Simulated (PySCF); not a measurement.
# How long does PBE0 take for C8H11BO?

C8H11BO (SMILES C=CCB(C)c1ccco1) has 21 atoms, and is taken here as neutral and with spin multiplicity 1. An NMR calculation at the PBE0/pcSseg-1 level (225 basis functions) took 50 s in PySCF, on 1 thread of an Arm Neoverse V2. Every run below took under five minutes.

Neighbour distances: C–O 1.33 to 1.37 Å, C–C 1.34 to 1.50 Å, B–C 1.54 to 1.58 Å, C–H 1.09 to 1.11 Å. NMR calculations, run with PySCF 2.14.0 (with in-house routines). Settings: pcSseg-1 (225 functions); density fitting. Each one ran with 1 thread of an Arm Neoverse V2.

| Method | Mean C shielding (ppm) | Mean H shielding (ppm) | HOMO–LUMO gap (eV) | Wall time | Notes |
| --- | --- | --- | --- | --- | --- |
| CAM-B3LYP | 69.9 | 27.14 | 7.75 | 62 s |  |
| PBE0 | 74.1 | 27.03 | 5.41 | 50 s | also field gradients |

No ratio is drawn from the two times, since the runs differ in settings.

Each time is the wall time of a single run on a shared host, where other jobs can slow it. The results hold for the settings shown, and need not be converged.
